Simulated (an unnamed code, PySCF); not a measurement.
# How long does B3LYP take for C4H7?

C4H7 (SMILES [CH2]C1CC1) has 11 atoms, and is taken here as neutral and with spin multiplicity 2. A run at the B3LYP-D3(BJ)/def2-TZVP level (166 basis functions) finished in 19 s in PySCF, on 1 thread of an AMD EPYC.

Neighbour distances: C–C 1.43 to 1.53 Å, C–H 1.07 to 1.08 Å. Single points, computed with the unnamed code. Settings: unrestricted. Each run used 2 threads of an AMD EPYC (Zen 3).

| Method | Basis | Energy (hartree) | Notes |
| --- | --- | --- | --- |
| r²SCAN-D4 | def2-SVP (91 functions) | −156.33247 | no search from other starts |
| HF | STO-3G (27 functions) | −153.60459 |  |

Another geometry was used too. Neighbour distances: C–C 1.46 to 1.52 Å, C–H 1.09 Å. Single point, computed with PySCF 2.14.0 (with in-house routines). Settings: def2-TZVP (166 functions); unrestricted; density fitting. B3LYP-D3(BJ) took 19 s on 1 thread of an AMD EPYC. Result: energy −156.61893 hartree, dipole 0.50 D.

The r²SCAN-D4/def2-SVP run was launched with `dft run input.yaml --threads 2 --pin off --max-ram 4350MiB --events-out events.jsonl --progress --plain --runs-dir runs`.

Each time is the wall time of a single run on a shared host, where other jobs can slow it. The unnamed code was a development build of December 2026. The results hold for the settings shown, and need not be converged.
